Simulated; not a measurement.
# What PBE and full CI cost for GaH2F

GaH2F has 4 atoms, and is taken here with a charge of +1 and with spin multiplicity 2. A run at the full CI/STO-3G level (25 basis functions) finished in 2.2 min, on 1 thread of an Arm Neoverse V1. Every run below took under five minutes.

Neighbour distances: Ga–F 1.73 Å, Ga–H 1.54 Å. Single points, computed with an electronic-structure code. Settings: STO-3G (25 functions); unrestricted. Each run used 1 thread of an Arm Neoverse V1.

| Method | Energy (hartree) | Correlation energy (hartree) | Wall time | Notes |
| --- | --- | --- | --- | --- |
| PBE | −2001.13644 | – | 4.5 s |  |
| revPBE | −2001.40572 | – | 4.8 s |  |
| r²SCAN | −2001.62559 | – | 11 s |  |
| HF | −1999.91967 | – | 0.80 s |  |
| B3LYP | −2001.55889 | – | 3.6 s |  |
| HSE06 | −2001.26943 | – | 4.8 s |  |
| PBE0 | −2001.27746 | – | 4.8 s |  |
| B2PLYP | −2001.13595 | – | 10 s | 10 frozen orbitals |
| MP2 | −1999.99029 | −0.07063 | 1.1 s | 10 frozen orbitals |
| RPA@PBE | −2000.09522 | −0.30368 | 6.0 s | 10 frozen orbitals |
| CCSD(T) | −2000.01934 | −0.09967 | 2.1 s | 10 frozen orbitals |
| CCSDT | −2000.02068 | −0.10102 | 6.9 s | 10 frozen orbitals |
| CCSDT(Q) | −2000.02192 | −0.10225 | 7.5 s | 10 frozen orbitals |
| full CI | −2000.02063 | – | 2.2 min | 10 frozen orbitals |

No ratio to PBE is drawn for the higher levels, because of different settings or searches for a lower state. CCSDT(Q) lies 2.58 millihartree below CCSD(T).

The full CI run was launched with `dft run input.yaml --threads 1 --pin off --max-ram 2610MiB --events-out events.jsonl --progress --plain --runs-dir runs`.

Each time is the wall time of a single run on a host shared with other jobs, which makes it rough. The times of the program are those of a development build of December 2026. Unless noted, its times include a search for a lower state from other starts. The results hold for the settings shown, and need not be converged.
